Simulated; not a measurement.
# How long does CCSD(T) take for C3H5N?

C3H5N has 9 atoms, and is taken here as neutral and with spin multiplicity 1. A run at the CCSD(T)/def2-TZVPP level (194 basis functions) needed 63 s, on 2 threads of an Intel Xeon Platinum 8259CL (Cascade Lake). Every run below took under five minutes.

Neighbour distances: C–N 1.33 Å, C–C 1.38 to 1.39 Å, N–H 1.00 to 1.01 Å, C–H 1.09 to 1.11 Å. Single points, run with an electronic-structure code. Settings: def2-TZVPP (194 functions). Each run used 2 threads of an Intel Xeon Platinum 8259CL (Cascade Lake).
- PBE-D4: 2.8 s; energy −171.79242 hartree
- r²SCAN-D4: 3.9 s; energy −171.90630 hartree
- B3LYP-D4: 4.1 s; energy −172.02691 hartree
- PBE0-D4: 3.1 s; energy −171.80296 hartree, HOMO–LUMO gap 3.26 eV
- ωB97M-V: 11 s; energy −171.93187 hartree
- CCSD(T) (4 frozen orbitals): 63 s; energy −171.63775 hartree, correlation energy −0.73542 hartree

On like hardware and at like settings, r²SCAN-D4 took about 1.4 times as long as PBE-D4, ωB97M-V about 4.0 times and CCSD(T) about 23 times.

The CCSD(T) run was launched with `dft run in.yaml --threads 2 --pin off --events-out ev --progress --plain --max-ram 4352MiB`.

Each time is the wall time of a single run on a shared host, where other jobs can slow it. The program was a development build of December 2026, and later builds may differ in speed. Unless noted, its times include a search for a lower state from other starts. Results belong to these settings; their convergence is not shown here.
